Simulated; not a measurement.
# Timings for In2GaP3: PBE, HSE06 and more

The system is a crystal of composition In2GaP3. A run at the HSE06 level (6 atoms, 4×4×4 k mesh) finished in 2.2 min, on 4 threads of an Arm Neoverse V2.

Cell: 6 atoms, space group Imm2, edges of 7.046 Å, angles of 146.5°, 60.1° and 131.7°, 23.81 Å³ per atom. Single points with forces, stress and bands on a path, computed with an electronic-structure code. Settings: no spin polarisation. Each one ran with 4 threads of an Arm Neoverse V2.
- PBE (plane waves to 420 eV with PAW; 8×8×8 mesh): 18 s; gap 0.82 eV, pressure 1.9 GPa, largest force 0.034 eV/Å
- r²SCAN (plane waves to 500 eV with PAW; 8×8×8 mesh; also fields on a grid): 25 s; gap 1.27 eV, pressure 0.0 GPa, largest force 0.002 eV/Å
- HSE06 (plane waves to 420 eV with PAW; 4×4×4 mesh): 2.2 min; gap 1.65 eV, pressure 0.0 GPa, largest force 0.074 eV/Å
- PBE0 (plane waves to 420 eV with PAW; 4×4×4 mesh; also fields on a grid): 2.2 min; gap 2.28 eV, pressure −0.2 GPa, largest force 0.075 eV/Å

No ratio to PBE is drawn for r²SCAN, HSE06 or PBE0, since the runs differ in settings.

Starting cell: 6 atoms, space group Imm2, edges of 7.109 Å, angles of 146.5°, 60.1° and 131.7°, 24.46 Å³ per atom. Relaxation of cell and atoms, computed with an electronic-structure code. Settings: plane waves to 500 eV with PAW; an 8×8×8 k mesh; no spin polarisation. r²SCAN took 78 s on 4 threads of an Arm Neoverse V2. Result: relaxed volume 23.81 Å³/atom, gap 1.27 eV.

The HSE06 run was launched with `dft run input.yaml --threads 4 --pin off --max-ram 6451MiB --backend cpu --events-out ev --progress --plain --runs-dir out`.

Times are wall-clock times, each measured once on a host shared with other jobs, which makes it rough. The program was a development build of December 2026, and later builds may differ in speed. Gaps are read on the k mesh, which can miss the band edges. Results belong to these settings; their convergence is not shown here.
